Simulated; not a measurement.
# GeH5OCl: results and run times by method

GeH5OCl has 8 atoms, and is taken here as neutral and with spin multiplicity 1. A run at the CCSD(T)/def2-TZVPP level (191 basis functions) took 59 s, on 4 threads of an Intel Xeon at 2.5 GHz. Every run below took under a minute.

Neighbour distances: Ge–Cl 2.58 Å, Ge–O 2.03 Å, Ge–H 1.52 to 1.56 Å, O–H 0.96 to 1.01 Å. The geometry comes from a search for a transition state. Single points, run with an electronic-structure code. Each one ran with 4 threads of an Intel Xeon at 2.5 GHz.

| Method | Basis | Energy (hartree) | Correlation energy (hartree) | HOMO–LUMO gap (eV) | Wall time | Notes |
| --- | --- | --- | --- | --- | --- | --- |
| LDA | def2-TZVPP (191 functions) | −2610.25604 | – | – | 1.6 s |  |
| PBE-D4 | def2-TZVPP (191 functions) | −2614.89388 | – | – | 2.1 s |  |
| B97M-V | def2-TZVPP (191 functions) | −2614.95017 | – | – | 7.0 s |  |
| r²SCAN-D4 | def2-TZVPP (191 functions) | −2615.40353 | – | – | 4.1 s |  |
| HF | STO-3G (37 functions) | −2583.06556 | – | – | 0.36 s |  |
| B3LYP-D4 | def2-TZVPP (191 functions) | −2615.55560 | – | – | 3.1 s |  |
| PBE0-D4 | def2-TZVPP (191 functions) | −2614.98632 | – | 6.60 | 3.7 s |  |
| ωB97M-V | def2-TZVPP (191 functions) | −2615.30074 | – | – | 8.0 s |  |
| PBE-QIDH | def2-TZVPP (191 functions) | −2614.56334 | – | – | 5.5 s | 15 frozen orbitals |
| MP2 | def2-QZVPP (366 functions) | −2613.76922 | −1.03483 | – | 23 s | 15 frozen orbitals |
| RPA@PBE | def2-TZVPP (191 functions) | −2613.79342 | −1.17734 | – | 4.8 s | 15 frozen orbitals |
| CCSD(T) | def2-TZVPP (191 functions) | −2613.46328 | −0.78836 | – | 59 s | 15 frozen orbitals |

At the same numerical settings on the same kind of machine, PBE-QIDH/def2-TZVPP took about 2.6 times as long as PBE-D4/def2-TZVPP, RPA@PBE/def2-TZVPP about 2.3 times and CCSD(T)/def2-TZVPP about 28 times. No ratio to PBE-D4/def2-TZVPP is drawn for MP2/def2-QZVPP, since the runs differ in settings.

The CCSD(T)/def2-TZVPP run was launched with `dft run in.yaml --threads 4 --pin off --events-out ev --progress --plain --max-ram 9574MiB`.

Times are wall-clock times, each measured once on a shared host, where other jobs can slow it. The times of the program are those of a development build of December 2026. Unless noted, its times include a search for a lower state from other starts. Results belong to these settings; their convergence is not shown here.
